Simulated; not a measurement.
# What PBE and r²SCAN cost for Ga2AsSe4

The system is a crystal of composition Ga2AsSe4. A run at the r²SCAN level (14 atoms, 12×12×2 k mesh) took 3.7 min, on 1 thread of an Intel Xeon Platinum 8375C (Ice Lake). Every run below took under five minutes.

Cell: 14 atoms, space group P-3m1, edges of 3.861, 3.861 and 29.987 Å, angles of 90°, 90° and 120°, 27.66 Å³ per atom. Single points with forces and stress, run with an electronic-structure code. Settings: no spin polarisation. Each one ran with 1 thread of an Intel Xeon Platinum 8375C (Ice Lake).

| Method | Basis | k mesh | Gap (eV) | Pressure (GPa) | Largest force (eV/Å) | Wall time |
| --- | --- | --- | --- | --- | --- | --- |
| PBE | PAW, 420 eV | 6×6×1 | 0.40 | 0.1 | 0.016 | 19 s |
| r²SCAN | PAW, 500 eV | 12×12×2 | 0.60 | −1.8 | 0.280 | 3.7 min |

No ratio is drawn from the two times, since the runs differ in settings.

The r²SCAN run was launched with `dft run input.yaml --threads 1 --pin off --max-ram 2560MiB --backend cpu --events-out ev --progress --plain --runs-dir out`.

Times are wall-clock times, each measured once on a shared host, where other jobs can slow it. The times of the program are those of a development build of December 2026. Gaps are read on the k mesh, which can miss the band edges. The results hold for the settings shown, and need not be converged.
